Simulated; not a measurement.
# C3H9BN2: results and run times by method

C3H9BN2 (SMILES BNC.CC#N) has 15 atoms, and is taken here as neutral and with spin multiplicity 1. A run at the r²SCAN-D4/def2-SVP level (129 basis functions) took 2.0 s, on 2 threads of an Intel Xeon at 2.7 GHz. Every run below took under ten seconds.

Neighbour distances include: C–N 1.14 to 1.44 Å, C–C 1.43 Å, B–N 1.37 Å, N–H 1.01 Å. No bond of normal length joins C2H3N and CH6BN, which come within 2.54 Å. Single points, computed with an electronic-structure code. Hardware for each run: 2 threads of an Intel Xeon at 2.7 GHz.

| Method | Basis | Energy (hartree) | Wall time | Notes |
| --- | --- | --- | --- | --- |
| r²SCAN-D4 | def2-SVP (129 functions) | −253.74372 | 2.0 s | no search from other starts |
| HF | STO-3G (39 functions) | −249.31124 | 0.36 s |  |

No ratio is drawn from the two times, since the runs differ in settings.

The r²SCAN-D4/def2-SVP run was launched with `dft run input.yaml --threads 2 --pin off --max-ram 4350MiB --events-out events.jsonl --progress --plain --runs-dir runs`.

Times are wall-clock times, each measured once on a host shared with other jobs, which makes it rough. The program was a development build of December 2026, and later builds may differ in speed. Unless noted, its times include a search for a lower state from other starts. Results belong to these settings; their convergence is not shown here.
